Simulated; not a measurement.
The cost of calculations on BSi2NH8S

BSi2NH8S (SMILES B[SiH2]N[SiH2]S) has 13 atoms, and is taken here as neutral and with spin multiplicity 1. A run at the CCSD(T)/def2-SVP level (122 basis functions) needed 7.5 s, on 2 threads of an Intel Xeon 6975P-C (Granite Rapids). Every run below took under ten seconds.

Neighbour distances include: Si–S 2.16 Å, Si–N 1.73 to 1.76 Å, B–Si 2.01 Å, S–H 1.35 Å. Single points, computed with an electronic-structure code. Hardware for each run: 2 threads of an Intel Xeon 6975P-C (Granite Rapids).

Method   Basis                       Energy (hartree)  Correlation energy (hartree)  Wall time  Notes
MP2      def2-TZVPP (300 functions)  −1060.04187       −0.73435                      8.1 s      17 frozen orbitals
CCSD(T)  def2-SVP (122 functions)    −1059.53264       −0.67010                      7.5 s      17 frozen orbitals

No cost ratio is given, since the runs differ in settings.

Another geometry was used too. Neighbour distances include: Si–S 2.15 Å, Si–N 1.72 to 1.76 Å, B–Si 1.95 Å, S–H 1.32 Å. Single point, computed with an electronic-structure code. Settings: def2-SVP (122 functions); no search from other starts. r²SCAN-D4 took 2.2 s on 2 threads of an Intel Xeon 6975P-C (Granite Rapids). Result: energy −1061.10916 hartree, HOMO–LUMO gap 2.66 eV.

The CCSD(T)/def2-SVP run was launched with:
    dft run input.yaml --threads 2 --pin off --max-ram 5220MiB --events-out events.jsonl --progress --plain --runs-dir runs

Times are wall-clock times, each measured once on a shared host, where other jobs can slow it. The times of the program are those of a development build of December 2026. Unless noted, its times include a search for a lower state from other starts. Results belong to these settings; their convergence is not shown here.
